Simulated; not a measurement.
# How long does r²SCAN take for CH4NNaSi?

CH4NNaSi (SMILES [Na][N]=C[SiH3]) has 8 atoms, and is taken here as neutral and with spin multiplicity 1. A run at the r²SCAN-D4/def2-SVP level (81 basis functions) took 1.7 s, on 2 threads of an Arm Neoverse V1. Every run below took under ten seconds.

Neighbour distances include: Si–C 1.92 Å, Na–N 2.05 Å, C–N 1.23 Å, Si–H 1.46 to 1.47 Å. Single points, run with an electronic-structure code. Each run used 2 threads of an Arm Neoverse V1.

| Method | Basis | Energy (hartree) | Wall time | Notes |
| --- | --- | --- | --- | --- |
| r²SCAN-D4 | def2-SVP (81 functions) | −546.66312 | 1.7 s | no search from other starts |
| HF | STO-3G (32 functions) | −538.87067 | 0.12 s |  |

No ratio is drawn from the two times, since the runs differ in settings.

The r²SCAN-D4/def2-SVP run was launched with `dft run input.yaml --threads 2 --pin off --max-ram 4350MiB --events-out events.jsonl --progress --plain --runs-dir runs`.

Each time is the wall time of a single run on a shared host, where other jobs can slow it. The times of the program are those of a development build of December 2026. Unless noted, its times include a search for a lower state from other starts. Results belong to these settings; their convergence is not shown here.
